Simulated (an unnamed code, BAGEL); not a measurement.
C4H3Cl: results and run times by method

C4H3Cl has 8 atoms, and is taken here with a charge of +1 and with spin multiplicity 2. A run at the PBE-QIDH/def2-TZVPD level (221 basis functions) needed 1.8 min in the unnamed code, on 2 threads of an Arm Neoverse V2. Every run below took under five minutes.

Neighbour distances: C–Cl 1.73 Å, C–C 1.31 to 1.43 Å, C–H 1.08 Å. Single point, run with BAGEL 1.2.2. Settings: cc-pVDZ (89 functions); restricted open-shell; density fitting with qzvpp-jkfit. HF took 2.7 s on 1 thread of an Intel Xeon 6975P-C (Granite Rapids). Result: energy −612.34537 hartree.

Another geometry was used too. Neighbour distances: C–Cl 1.60 Å, C–C 1.21 to 1.32 Å, C–H 0.99 Å. The geometry need not be a minimum. Single point with forces, computed with the unnamed code. Settings: def2-TZVPD (221 functions); unrestricted; no search from other starts. PBE-QIDH (9 frozen orbitals) took 1.8 min on 2 threads of an Arm Neoverse V2. Result: energy −613.54164 hartree.

The PBE-QIDH/def2-TZVPD run was launched with:
    dft run in.yaml --threads 2 --pin off --events-out ev --progress --plain --max-ram 4352MiB

Each time is the wall time of a single run on a host shared with other jobs, which makes it rough. The unnamed code was a development build of December 2026, and later builds may differ in speed. Results belong to these settings; their convergence is not shown here.
